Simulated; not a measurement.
What PBEsol and HSE06 cost for CoIn31As32

The system is a supercell of composition CoIn31As32 with a charge of +1 per cell. A run at the HSE06 level (64 atoms, 1×1×1 shifted k mesh) took 3.7 min, on one NVIDIA GB300 GPU and 8 threads of an Arm Neoverse V2.

Cell: 64 atoms, edges of 12.175 Å, angles of 90°, 28.20 Å³ per atom. Single point with forces, populations and analysis of states, computed with an electronic-structure code. Settings: plane waves to 420 eV with PAW; a 1×1×1 shifted k mesh; spin-polarised; symmetry off. HSE06 took 3.7 min on one NVIDIA GB300 GPU and 8 threads of an Arm Neoverse V2. Result: largest force 1.359 eV/Å.

At one k point in this cell, the results of HSE06 may be off. The forces show that the atoms are well away from equilibrium.

Starting cell: 64 atoms, edges of 12.175 Å, angles of 90°, 28.20 Å³ per atom. Its atoms' positions may differ from those above. Relaxation of the atoms, run with an electronic-structure code. Further output: populations. Settings: plane waves to 420 eV with PAW; a 1×1×1 shifted k mesh; spin-polarised; symmetry off. PBEsol took 25 s on one NVIDIA GB300 GPU and 8 threads of an Arm Neoverse V2. Result: gap 0.41 eV, net moment 1.00 μB.

The HSE06 run was launched with:
    dft run in.yaml --threads 8 --pin off --max-ram 118750MiB --runs-dir r --events-out ev --progress --plain --backend cuda --devices 0,

Times are wall-clock times, each measured once on a host shared with other jobs, which makes it rough. Other jobs may have used the GPU too. The times of the program are those of a development build of December 2026. With spin, its times can include a search for a lower state. Gaps lie between the cell's highest filled and lowest empty level on the k mesh. Results belong to these settings; their convergence is not shown here.
